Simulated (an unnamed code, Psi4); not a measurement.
# The cost of calculations on CH5Ga

CH5Ga has 7 atoms, and is taken here with a charge of +1 and with spin multiplicity 2. A run at the CCSD(T)/def2-SVPD level (98 basis functions) finished in 71 s in the unnamed code, on 1 thread of an Intel Xeon Platinum 8375C (Ice Lake).

Neighbour distances: Ga–C 1.97 Å, Ga–H 1.57 Å, C–H 1.09 to 1.10 Å. Single points, run with the unnamed code. Settings: def2-SVPD (98 functions); unrestricted. Hardware for each run: 1 thread of an Intel Xeon Platinum 8375C (Ice Lake).

| Method | Energy (hartree) | Correlation energy (hartree) | Wall time | Notes |
| --- | --- | --- | --- | --- |
| PBE | −1964.93485 | – | 12 s |  |
| revPBE | −1965.14496 | – | 9.3 s |  |
| r²SCAN | −1965.25721 | – | 18 s |  |
| HF | −1963.38022 | – | 12 s |  |
| B3LYP | −1965.34609 | – | 16 s |  |
| BHLYP | −1965.23471 | – | 17 s |  |
| PBE0 | −1964.98345 | – | 16 s |  |
| MP2 | −1963.72743 | −0.34721 | 14 s | 10 frozen orbitals |
| CCSD(T) | −1963.76452 | −0.38430 | 71 s | 10 frozen orbitals |

No ratio to PBE is drawn for the higher levels, because of different settings or searches for a lower state. MP2 gives 90 % of the correlation energy of CCSD(T).

The geometry is the same as above. Single points, computed with Psi4 1.11. Settings: def2-SVPD (98 functions); unrestricted. Each one ran with 1 thread of an Intel Xeon Platinum 8375C (Ice Lake).

| Method | Energy (hartree) | Notes |
| --- | --- | --- |
| ωB97M-V | −1965.12801 |  |
| B2PLYP | −1964.85393 | 10 frozen orbitals; density fitting for correlation |

The CCSD(T) run was launched with `dft run job.yaml --threads 1 --pin off --max-ram 2610MiB --events-out events.jsonl --progress --plain --runs-dir runs`.

Times are wall-clock times, each measured once on a host shared with other jobs, which makes it rough. The unnamed code was a development build of December 2026, and later builds may differ in speed. Unless noted, its times include a search for a lower state from other starts. The results hold for the settings shown, and need not be converged.
